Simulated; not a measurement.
# What PBE and RPA@PBE cost for GeHBr2

GeHBr2 has 4 atoms, and is taken here as neutral and with spin multiplicity 4, which need not be its ground state. A run at the RPA@PBE/cc-pVDZ level (86 basis functions) finished in 32 s, on 1 thread of an AMD EPYC 7R13 (Zen 3).

Neighbour distances: Ge–Br 2.31 Å, Ge–H 1.56 Å. Single points, computed with an electronic-structure code. Settings: cc-pVDZ (86 functions); unrestricted. Hardware for each run: 1 thread of an AMD EPYC 7R13 (Zen 3).

| Method | Energy (hartree) | Correlation energy (hartree) | Wall time | Notes |
| --- | --- | --- | --- | --- |
| PBE | −7224.59212 | – | 24 s |  |
| r²SCAN | −7225.63592 | – | 52 s |  |
| HF | −7220.53155 | – | 38 s |  |
| B3LYP | −7225.77065 | – | 30 s |  |
| PBE0 | −7224.81322 | – | 15 s |  |
| ωB97M-V | −7225.24930 | – | 2.4 min |  |
| B2PLYP | −7224.37357 | – | 24 s | 42 frozen orbitals |
| RPA@PBE | −7221.01414 | −0.54693 | 32 s | 42 frozen orbitals |

No ratio to PBE is drawn for the higher levels, because of searches for a lower state.

The RPA@PBE run was launched with `dft run in.yaml --threads 1 --pin off --events-out ev --progress --plain --max-ram 2560MiB --backend cpu`.

Times are wall-clock times, each measured once on a shared host, where other jobs can slow it. The times of the program are those of a development build of December 2026. Unless noted, its times include a search for a lower state from other starts. Results belong to these settings; their convergence is not shown here.
